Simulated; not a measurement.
# Timings for C2H8AlB: HF and r²SCAN

C2H8AlB (SMILES CC[BH2-][AlH+]) has 12 atoms, and is taken here as neutral and with spin multiplicity 1. A run at the r²SCAN-D4/def2-SVP level (100 basis functions) finished in 2.3 s, on 1 thread of an Intel Xeon 6975P-C (Granite Rapids). Every run below took under ten seconds.

Neighbour distances include: Al–B 2.04 Å, C–C 1.52 Å, B–C 1.64 Å, Al–H 1.61 Å. Single points, run with an electronic-structure code. Hardware for each run: 1 thread of an Intel Xeon 6975P-C (Granite Rapids).

| Method | Basis | Energy (hartree) | Wall time | Notes |
| --- | --- | --- | --- | --- |
| r²SCAN-D4 | def2-SVP (100 functions) | −347.98488 | 2.3 s | no search from other starts |
| HF | STO-3G (32 functions) | −342.81468 | 0.18 s |  |

No ratio is drawn from the two times, since the runs differ in settings.

The r²SCAN-D4/def2-SVP run was launched with `dft run input.yaml --threads 1 --pin off --max-ram 2610MiB --events-out events.jsonl --progress --plain --runs-dir runs`.

Times are wall-clock times, each measured once on a shared host, where other jobs can slow it. The program was a development build of December 2026, and later builds may differ in speed. Unless noted, its times include a search for a lower state from other starts. Results belong to these settings; their convergence is not shown here.
